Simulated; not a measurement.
# La2F6 at 6 levels of theory: results, times and hardware

La2F6 has 8 atoms, and is taken here as neutral and with spin multiplicity 5, which need not be its ground state. A run at the MP2/def2-TZVP level (266 basis functions) took 59 s, on 4 threads of an Arm Neoverse N1, building on an earlier run.

Neighbour distances: La–La 3.94 Å, La–F 2.24 to 2.34 Å. Single points, computed with an electronic-structure code. Settings: def2-TZVP (266 functions); unrestricted; no search from other starts; core potential; started from an earlier run. Each one ran with 4 threads of an Arm Neoverse N1.

| Method | Energy (hartree) | Correlation energy (hartree) | Wall time | Notes |
| --- | --- | --- | --- | --- |
| PBE-D4 | −662.12948 | – | 18 s |  |
| r²SCAN-D4 | −662.42770 | – | 40 s |  |
| HF | −659.31754 | – | 56 s |  |
| CAM-B3LYP-D4 | −662.38558 | – | 1.9 min |  |
| PBE0-D4 | −662.01917 | – | 73 s |  |
| MP2 | −661.15251 | −1.83497 | 59 s | 6 frozen orbitals |

No ratio to PBE-D4 is drawn for the higher levels, because of a start from an earlier run.

The MP2 run was launched with `dft run in.yaml --threads 4 --pin off --events-out ev --progress --plain --max-ram 4787MiB`.

Each time is the wall time of a single run on a host shared with other jobs, which makes it rough. The times of the program are those of a development build of December 2026. Results belong to these settings; their convergence is not shown here.
